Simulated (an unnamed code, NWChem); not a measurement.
# C3H3N: results and run times by method

C3H3N (SMILES C=C=C=N) has 7 atoms, and is taken here as neutral and with spin multiplicity 1. A run at the CCSD(T)/def2-TZVPP level (166 basis functions) took 27 s in the unnamed code, on 2 threads of an Arm Neoverse V2.

Neighbour distances: C–N 1.23 Å, C–C 1.27 to 1.31 Å, N–H 1.02 Å, C–H 1.09 Å. Single points, run with the unnamed code. Hardware for each run: 2 threads of an Arm Neoverse V2.

| Method | Basis | Energy (hartree) | Correlation energy (hartree) | HOMO–LUMO gap (eV) | Dipole (D) | Wall time | Notes |
| --- | --- | --- | --- | --- | --- | --- | --- |
| LDA | def2-TZVPP (166 functions) | −169.32301 | – | 2.34 | – | 0.90 s |  |
| BLYP-D4 | def2-TZVPP (166 functions) | −170.80474 | – | 2.50 | – | 1.4 s |  |
| B97M-V | def2-TZVPP (166 functions) | −170.83943 | – | 2.99 | – | 5.5 s |  |
| r²SCAN-D4 | def2-TZVPP (166 functions) | −170.74306 | – | 2.78 | 1.86 | 3.1 s | also forces |
| HSE06-D4 | def2-TZVPP (166 functions) | −170.62650 | – | 3.81 | – | 2.0 s |  |
| PBE0-D4 | def2-TZVPP (166 functions) | −170.63563 | – | 4.58 | – | 1.8 s |  |
| ωB97X-V | def2-TZVPP (166 functions) | −170.77824 | – | 9.06 | – | 4.9 s |  |
| PBE-QIDH | def2-TZVPP (166 functions) | −170.59442 | – | – | – | 4.9 s | 4 frozen orbitals |
| MP2 | def2-QZVPP (318 functions) | −170.46759 | −0.70072 | – | – | 12 s | 4 frozen orbitals |
| RPA@PBE | def2-TZVPP (166 functions) | −170.76838 | −1.05018 | – | – | 3.1 s | 4 frozen orbitals |
| CCSD(T) | def2-TZVPP (166 functions) | −170.47200 | −0.71227 | – | – | 27 s | 4 frozen orbitals |

On like hardware and at like settings, PBE-QIDH/def2-TZVPP took about 3.4 times as long as BLYP-D4/def2-TZVPP, RPA@PBE/def2-TZVPP about 2.1 times and CCSD(T)/def2-TZVPP about 19 times. No ratio to BLYP-D4/def2-TZVPP is drawn for r²SCAN-D4/def2-TZVPP or MP2/def2-QZVPP, since the runs differ in settings.

Neighbour distances: C–N 1.23 Å, C–C 1.27 to 1.31 Å, N–H 1.02 Å, C–H 1.09 Å. Single points, computed with NWChem 7.3.0.

| Method | Basis | Energy (hartree) | Correlation energy (hartree) | Dipole (D) | Notes |
| --- | --- | --- | --- | --- | --- |
| B97-D | def2-SVP | −170.53415 | – | – |  |
| TPSS | pcseg-1 (71 functions) | −170.77586 | – | 1.91 |  |
| ωB97X-D3 | 6-31+G* (78 functions) | −170.71511 | – | 2.19 |  |
| MP2 | pcseg-1 (71 functions) | −170.19062 | −0.54476 | – | 4 frozen orbitals |

No ratio to B97-D/def2-SVP is drawn for TPSS/pcseg-1, ωB97X-D3/6-31+G* or MP2/pcseg-1, since the runs differ in hardware or settings.

The CCSD(T)/def2-TZVPP run was launched with `dft run in.yaml --threads 2 --pin off --events-out ev --progress --plain --max-ram 4352MiB`.

Times are wall-clock times, each measured once on a host shared with other jobs, which makes it rough. The times of the unnamed code are those of a development build of December 2026. Unless noted, its times include a search for a lower state from other starts. The results hold for the settings shown, and need not be converged.
